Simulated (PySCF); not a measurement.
# The cost of calculations on B2SiH3F3

B2SiH3F3 (SMILES FB[SiH2]B(F)F) has 9 atoms, and is taken here as neutral and with spin multiplicity 1. An NMR calculation at the B3LYP/pcSseg-2 level (265 basis functions) took 23 s in PySCF, on 1 thread of an Arm Neoverse V1. Every run below took under a minute.

Neighbour distances: B–Si 2.03 to 2.04 Å, B–F 1.32 Å, Si–H 1.50 Å, B–H 1.21 Å. NMR calculations, run with PySCF 2.14.0 (with in-house routines). Settings: pcSseg-2 (265 functions); density fitting. Each one ran with 1 thread of an Arm Neoverse V1.
- BP86: 32 s; mean H shielding 26.53 ppm, HOMO–LUMO gap 3.93 eV
- PBE: 32 s; mean H shielding 26.44 ppm, HOMO–LUMO gap 3.88 eV
- B3LYP: 23 s; mean H shielding 26.87 ppm, HOMO–LUMO gap 5.72 eV
- LC-ωPBE: 58 s; mean H shielding 26.80 ppm, HOMO–LUMO gap 11.08 eV
- PBE0: 37 s; mean H shielding 26.65 ppm, HOMO–LUMO gap 6.11 eV

With matching settings and hardware, B3LYP took about 0.72 times as long as PBE. A ratio under one can come from fewer iterations or a quieter host. No ratio to PBE is drawn for LC-ωPBE or PBE0, because of possibly different loads on the hosts.

Each time is the wall time of a single run on a host shared with other jobs, which makes it rough. Results belong to these settings; their convergence is not shown here.
